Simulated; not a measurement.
MgAlSiH5 at 6 levels of theory: results, times and hardware

MgAlSiH5 has 8 atoms, and is taken here as neutral and with spin multiplicity 1. A run at the CCSD(T)/def2-TZVPP level (186 basis functions) needed 55 s, on 2 threads of an Arm Neoverse V1.

Neighbour distances include: Mg–Si 2.51 Å, Mg–Al 2.92 Å, Si–H 1.56 to 1.63 Å, Al–H 1.58 to 1.82 Å. Single points, run with an electronic-structure code. Settings: def2-TZVPP (186 functions). Each one ran with 2 threads of an Arm Neoverse V1.

Method     Energy (hartree)  Correlation energy (hartree)  HOMO–LUMO gap (eV)  Wall time  Notes
PBE-D4     −734.54253        –                             –                   2.6 s
r²SCAN-D4  −734.86987        –                             –                   6.0 s
B3LYP-D4   −735.03721        –                             –                   3.3 s
PBE0-D4    −734.61115        –                             3.11                3.4 s
ωB97M-V    −734.88338        –                             –                   13 s
CCSD(T)    −733.80358        −0.50398                      –                   55 s       11 frozen orbitals

On like hardware and at like settings, r²SCAN-D4 took about 2.3 times as long as PBE-D4, ωB97M-V about 5.0 times and CCSD(T) about 21 times.

The CCSD(T) run was launched with:
    dft run in.yaml --threads 2 --pin off --events-out ev --progress --plain --max-ram 4352MiB

Each time is the wall time of a single run on a host shared with other jobs, which makes it rough. The program was a development build of December 2026, and later builds may differ in speed. Unless noted, its times include a search for a lower state from other starts. Results belong to these settings; their convergence is not shown here.
